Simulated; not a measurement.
# Timings for CHOTe: PBE, CCSD(T) and more

CHOTe has 4 atoms, and is taken here as neutral and with spin multiplicity 2. A run at the CCSD(T)/def2-TZVPP level (126 basis functions) finished in 2.4 min, on 2 threads of an Arm Neoverse V2.

Neighbour distances: Te–O 1.80 Å, C–Te 2.12 Å, Te–H 1.69 Å. Single points, computed with an electronic-structure code. Settings: def2-TZVPP (126 functions); unrestricted; core potential. Each run used 2 threads of an Arm Neoverse V2.
- PBE-D4: 9.0 s; energy −381.61027 hartree
- r²SCAN-D4: 23 s; energy −381.78180 hartree
- B3LYP-D4: 13 s; energy −381.82321 hartree
- PBE0-D4: 14 s; energy −381.60989 hartree
- ωB97M-V: 38 s; energy −381.65331 hartree
- CCSD(T) (6 frozen orbitals): 2.4 min; energy −380.93250 hartree, correlation energy −0.83030 hartree

No ratio to PBE-D4 is drawn for the higher levels, because of different settings or searches for a lower state. ⟨S²⟩ of the unrestricted determinant reaches 1.38, against 0.75 for a pure spin state. The T1 diagnostic reaches 0.048, so coupled cluster is less dependable here than usual.

The CCSD(T) run was launched with `dft run in.yaml --threads 2 --pin off --events-out ev --progress --plain --max-ram 4352MiB`.

Times are wall-clock times, each measured once on a host shared with other jobs, which makes it rough. The program was a development build of December 2026, and later builds may differ in speed. Unless noted, its times include a search for a lower state from other starts. Results belong to these settings; their convergence is not shown here.
